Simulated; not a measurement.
# What PBEsol and HSE06 cost for Ti24Bi2O46

The system is a supercell of composition Ti24Bi2O46. A run at the HSE06 level (72 atoms, 1×1×1 shifted k mesh) took 22 s, on one NVIDIA GB200 GPU and 8 threads of an Arm Neoverse V2. Every run below took under a minute.

Cell: 72 atoms, edges of 9.183, 9.183 and 8.817 Å, angles of 90°, 10.33 Å³ per atom. Single point with forces, populations and analysis of states, computed with an electronic-structure code. Settings: plane waves to 420 eV with PAW; a 1×1×1 shifted k mesh; no spin polarisation; symmetry off. HSE06 took 22 s on one NVIDIA GB200 GPU and 8 threads of an Arm Neoverse V2. Result: gap 0.35 eV, largest force 0.687 eV/Å.

At one k point in this cell, the results of HSE06 may be off. The forces show that the atoms are well away from equilibrium.

Starting cell: 72 atoms, edges of 9.183, 9.183 and 8.817 Å, angles of 90°, 10.33 Å³ per atom. Its atoms' positions may differ from those above. Relaxation of the atoms, run with an electronic-structure code. Further output: populations. Settings: plane waves to 420 eV with PAW; a 1×1×1 shifted k mesh; no spin polarisation; symmetry off. PBEsol took 31 s on one NVIDIA GB200 GPU and 8 threads of an Arm Neoverse V2. Result: gap 0.10 eV.

The HSE06 run was launched with `dft run in.yaml --threads 8 --pin off --max-ram 118750MiB --runs-dir r --events-out ev --progress --plain --backend cuda --devices 0, --max-vram 170GiB`.

Each time is the wall time of a single run on a host shared with other jobs, which makes it rough. Other jobs may have used the GPU too. The times of the program are those of a development build of December 2026. Gaps lie between the cell's highest filled and lowest empty level on the k mesh. The 1×1×1 mesh is coarse, and a denser one would cost more. Results belong to these settings; their convergence is not shown here.
